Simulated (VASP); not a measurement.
C2NH23O10: results and run times by method

The system is a disordered cell of composition C2NH23O10. A run at the r²SCAN-D3(BJ) level (36 atoms, 1×1×1 k mesh) needed 3.6 min in VASP, with 1 MPI rank on an Intel Xeon Platinum 8275CL (Skylake/Cascade Lake). Every run below took under five minutes.

Cell: 36 atoms, edges of 7.287 Å, angles of 90°, 10.75 Å³ per atom. Single point with forces, stress and fields on a grid, run with VASP 6.6.1. Settings: plane waves to 520 eV with PAW (C, H, N, O); a 1×1×1 k mesh; no spin polarisation. r²SCAN-D3(BJ) took 3.6 min with 1 MPI rank on an Intel Xeon Platinum 8275CL (Skylake/Cascade Lake). Result: gap 4.82 eV, pressure 0.0 GPa, largest force 4.119 eV/Å.

The forces show that the atoms are well away from equilibrium. The time of r²SCAN-D3(BJ) includes a first step with PBE, which took 48 s.

Cell: 36 atoms, edges of 7.287 Å, angles of 90°, 10.75 Å³ per atom. Its atoms' positions may differ from those above. Single point with forces and stress, run with VASP 6.6.1. Settings: plane waves to 520 eV with PAW (C, H, N, O); a 1×1×1 k mesh; no spin polarisation. PBE-D3(BJ) took 1.7 min with 1 MPI rank on an Intel Xeon Platinum 8481C (Sapphire Rapids). Result: gap 4.70 eV, pressure −0.1 GPa, largest force 2.683 eV/Å.

The forces show that the atoms are well away from equilibrium.

Each step of the r²SCAN-D3(BJ) run was launched with:
    mpirun -np 1 vasp_gam > vasp.out

Each time is the wall time of a single run on a host shared with other jobs, which makes it rough. Gaps lie between the cell's highest filled and lowest empty level on the k mesh. The 1×1×1 mesh is coarse, and a denser one would cost more. The results hold for the settings shown, and need not be converged.
